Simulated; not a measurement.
# What PBE and MP2 cost for C11H11ORu

C11H11ORu has 24 atoms, and is taken here with a charge of +1 and with spin multiplicity 1. A run at the MP2/def2-SVP level (254 basis functions) took 8.5 s, on 4 threads of an Intel Xeon Platinum 8488C (Sapphire Rapids), building on an earlier run.

Neighbour distances include: Ru–C 2.18 to 2.30 Å, C–O 1.34 Å, C–C 1.43 to 1.44 Å, O–H 0.98 Å. Single points, run with an electronic-structure code. Settings: no search from other starts. Each run used 4 threads of an Intel Xeon Platinum 8488C (Sapphire Rapids).

| Method | Basis | Energy (hartree) | Correlation energy (hartree) | HOMO–LUMO gap (eV) | Wall time | Notes |
| --- | --- | --- | --- | --- | --- | --- |
| LDA | def2-TZVP (478 functions) | −591.40266 | – | 3.81 | 6.0 s | core potential; started from an earlier run |
| PBE-D4 | def2-TZVP (478 functions) | −595.40704 | – | 3.86 | 11 s | core potential; started from an earlier run; also forces |
| B97M-V | def2-TZVP (478 functions) | −595.97512 | – | 4.57 | 31 s | core potential; started from an earlier run |
| r²SCAN-D4 | def2-TZVP (478 functions) | −595.74579 | – | 4.28 | 17 s | core potential; started from an earlier run; also forces |
| HF | STO-3G (98 functions) | −4889.31090 | – | 12.78 | 1.6 s |  |
| PBE0-D4 | def2-TZVP (478 functions) | −595.39676 | – | 6.34 | 21 s | core potential; started from an earlier run |
| MP2 | def2-SVP (254 functions) | −593.49088 | −2.14264 | – | 8.5 s | 12 frozen orbitals; core potential; started from an earlier run |

No ratio to PBE-D4/def2-TZVP is drawn for the higher levels, because of different settings or a start from an earlier run.

The MP2/def2-SVP run was launched with `dft run in.yaml --threads 4 --pin off --events-out ev --progress --plain --max-ram 9574MiB`.

Each time is the wall time of a single run on a host shared with other jobs, which makes it rough. The program was a development build of December 2026, and later builds may differ in speed. Results belong to these settings; their convergence is not shown here.
